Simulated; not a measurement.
# How long does PBE0 take for C6O6Ru2Se2?

C6O6Ru2Se2 has 16 atoms, and is taken here with a charge of +1 and with spin multiplicity 2. A run at the PBE0-D4/def2-TZVP level (548 basis functions) needed 12 s, on one NVIDIA H100 GPU and 2 threads of an AMD EPYC 7R13 (Zen 3). Every run below took under a minute.

Neighbour distances include: Ru–Ru 2.74 Å, Ru–Se 2.55 Å, Se–Se 2.35 Å, Ru–C 1.88 to 1.91 Å. Single points, run with an electronic-structure code. Settings: def2-TZVP (548 functions); unrestricted; no search from other starts; density fitting; core potential. Each one ran with one NVIDIA H100 GPU and 2 threads of an AMD EPYC 7R13 (Zen 3).

| Method | Energy (hartree) | Wall time | Notes |
| --- | --- | --- | --- |
| BLYP-D4 | −5673.28385 | 10 s | started from an earlier run |
| PBE-D4 | −5671.95765 | 9.5 s | started from an earlier run |
| PBE0-D4 | −5671.93350 | 12 s |  |

No ratio to PBE-D4 is drawn for PBE0-D4, since the runs differ in settings.

The PBE0-D4 run was launched with `dft run in.yaml --threads 2 --pin off --events-out ev --progress --plain --max-ram 32768MiB --backend cuda --devices 0, --max-vram 18GiB`.

Each time is the wall time of a single run on a shared host, where other jobs can slow it. Other jobs may have used the GPU too. The program was a development build of December 2026, and later builds may differ in speed. The results hold for the settings shown, and need not be converged.
